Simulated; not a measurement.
# What r²SCAN and PBE0 cost for GaSi2H6I

GaSi2H6I (SMILES [SiH3][Ga]([SiH3])[I]) has 10 atoms, and is taken here as neutral and with spin multiplicity 3, which need not be its ground state. A run at the PBE0/def2-TZVPD level (253 basis functions) took 42 s, on 2 threads of an Arm Neoverse V1.

Neighbour distances: Ga–I 2.55 Å, Ga–Si 2.43 Å, Si–H 1.49 Å. Single point, run with an electronic-structure code. Settings: def2-TZVPD (253 functions); unrestricted; core potential. PBE0 took 42 s on 2 threads of an Arm Neoverse V1. Result: energy −2804.62846 hartree.

Another geometry was used too. Neighbour distances: Ga–I 2.53 Å, Ga–Si 2.41 Å, Si–H 1.50 Å. Single point, computed with an electronic-structure code. Settings: def2-SVP (124 functions); unrestricted; no search from other starts; core potential. r²SCAN-D4 took 6.9 s on 2 threads of an Arm Neoverse V1. Result: energy −2804.71946 hartree.

The PBE0/def2-TZVPD run was launched with `dft run input.yaml --threads 2 --pin off --max-ram 4350MiB --events-out events.jsonl --progress --plain --runs-dir runs`.

Times are wall-clock times, each measured once on a shared host, where other jobs can slow it. The program was a development build of December 2026, and later builds may differ in speed. Unless noted, its times include a search for a lower state from other starts. Results belong to these settings; their convergence is not shown here.
